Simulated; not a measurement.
# GaH3S2O: results and run times by method

GaH3S2O (SMILES [OH][Ga]([SH])[SH]) has 7 atoms, and is taken here as neutral and with spin multiplicity 1. A run at the CCSD(T)/def2-QZVPP level (376 basis functions) took 11 s, on one NVIDIA H100 GPU and 2 threads of an AMD EPYC 7R13 (Zen 3).

Neighbour distances: Ga–S 2.19 to 2.20 Å, Ga–O 1.78 Å, S–H 1.34 Å, O–H 0.96 Å. Single points, run with an electronic-structure code.

| Method | Basis | Energy (hartree) | Correlation energy (hartree) | HOMO–LUMO gap (eV) | Dipole (D) | Wall time | Hardware | Notes |
| --- | --- | --- | --- | --- | --- | --- | --- | --- |
| PBE-D4 | def2-TZVPP (205 functions) | −2797.73347 | – | 4.71 | 0.52 | 3.0 s | 2 threads, AMD EPYC 7R13 (Zen 3) | also forces |
| r²SCAN-D4 | def2-TZVPP (205 functions) | −2798.34429 | – | 5.32 | 0.53 | 5.5 s | 2 threads, AMD EPYC 7R13 (Zen 3) | also forces |
| B3LYP-D4 | def2-TZVPP (205 functions) | −2798.53691 | – | 6.28 | 0.57 | 6.0 s | 2 threads, AMD EPYC 7R13 (Zen 3) | also forces |
| PBE0-D4 | def2-TZVPP (205 functions) | −2797.83615 | – | 6.87 | – | 4.3 s | 2 threads, AMD EPYC 7R13 (Zen 3) |  |
| ωB97M-V | def2-TZVPP (205 functions) | −2798.26952 | – | 10.85 | 0.59 | 11 s | 2 threads, AMD EPYC 7R13 (Zen 3) | also forces |
| B2PLYP | def2-TZVPP (205 functions) | −2797.77620 | – | – | – | 6.0 s | 2 threads, AMD EPYC 7R13 (Zen 3) | 20 frozen orbitals |
| CCSD(T) | def2-TZVPP (205 functions) | −2795.98483 | −0.88543 | – | – | 5.5 s | 1 × NVIDIA H100 + 2 threads, AMD EPYC 7R13 (Zen 3) | 20 frozen orbitals |
| CCSD(T) | def2-QZVPP (376 functions) | −2796.33259 | −1.16709 | – | – | 11 s | 1 × NVIDIA H100 + 2 threads, AMD EPYC 7R13 (Zen 3) | 20 frozen orbitals |

With matching settings and hardware, ωB97M-V/def2-TZVPP took about 2.0 times as long as r²SCAN-D4/def2-TZVPP. No ratio to r²SCAN-D4/def2-TZVPP is drawn for some of the others, since the runs differ in hardware or settings.

Neighbour distances at the start: Ga–S 2.22 to 2.24 Å, Ga–O 1.74 Å, S–H 1.33 Å, O–H 0.95 Å. Geometry optimisation, run with an electronic-structure code. Settings: def2-TZVP (171 functions). PBE0-D4 took 19 s on one NVIDIA H100 GPU and 2 threads of an AMD EPYC 7R13 (Zen 3). Result: energy −2797.83323 hartree, dipole 0.57 D.

The CCSD(T)/def2-QZVPP run was launched with `dft run in.yaml --threads 2 --pin off --events-out ev --progress --plain --max-ram 22528MiB --backend cuda --devices 0, --max-vram 18GiB`.

Each time is the wall time of a single run on a host shared with other jobs, which makes it rough. Other jobs may have used the GPU too. The program was a development build of December 2026, and later builds may differ in speed. Unless noted, its times include a search for a lower state from other starts. The results hold for the settings shown, and need not be converged.
